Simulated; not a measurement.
# HfBr3F: results and run times by method

HfBr3F has 5 atoms, and is taken here with a charge of +1 and with spin multiplicity 2. A run at the PBE0/def2-TZVPD level (254 basis functions) took 1.7 min, on 2 threads of an Arm Neoverse V1.

Neighbour distances: Hf–Br 2.48 Å, Hf–F 1.89 Å. Single point, computed with an electronic-structure code. Settings: def2-TZVPD (254 functions); unrestricted; core potential. PBE0 took 1.7 min on 2 threads of an Arm Neoverse V1. Result: energy −7869.31535 hartree.

Another geometry was used too. Neighbour distances: Hf–Br 2.35 to 2.56 Å, Hf–F 1.83 Å. The geometry need not be a minimum. Single point, run with an electronic-structure code. Settings: def2-mTZVPP (168 functions); unrestricted; core potential. PBEsol took 20 s on 4 threads of an Arm Neoverse V1. Result: energy −7863.69146 hartree.

The PBE0/def2-TZVPD run was launched with `dft run input.yaml --threads 2 --pin off --max-ram 6090MiB --events-out events.jsonl --progress --plain --runs-dir runs`.

Times are wall-clock times, each measured once on a host shared with other jobs, which makes it rough. The program was a development build of December 2026, and later builds may differ in speed. Unless noted, its times include a search for a lower state from other starts. The results hold for the settings shown, and need not be converged.
